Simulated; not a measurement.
# What HF and r²SCAN cost for CH3F2LiSi

CH3F2LiSi (SMILES C[Si+](F)[Li-][F]) has 8 atoms, and is taken here as neutral and with spin multiplicity 1. A run at the r²SCAN-D4/def2-SVP level (84 basis functions) took 1.8 s, on 2 threads of an Arm Neoverse V1.

Neighbour distances include: Si–F 1.64 Å, Si–C 1.90 Å, Li–Si 2.57 Å, Li–F 1.57 Å. Single points, computed with an electronic-structure code. Hardware for each run: 2 threads of an Arm Neoverse V1.

| Method | Basis | Energy (hartree) | Wall time | Notes |
| --- | --- | --- | --- | --- |
| r²SCAN-D4 | def2-SVP (84 functions) | −536.25973 | 1.8 s | no search from other starts |
| HF | STO-3G (32 functions) | −528.17767 | 0.23 s |  |

No cost ratio is given, since the runs differ in settings.

The r²SCAN-D4/def2-SVP run was launched with `dft run input.yaml --threads 2 --pin off --max-ram 4350MiB --events-out events.jsonl --progress --plain --runs-dir runs`.

Each time is the wall time of a single run on a shared host, where other jobs can slow it. The program was a development build of December 2026, and later builds may differ in speed. Unless noted, its times include a search for a lower state from other starts. Results belong to these settings; their convergence is not shown here.
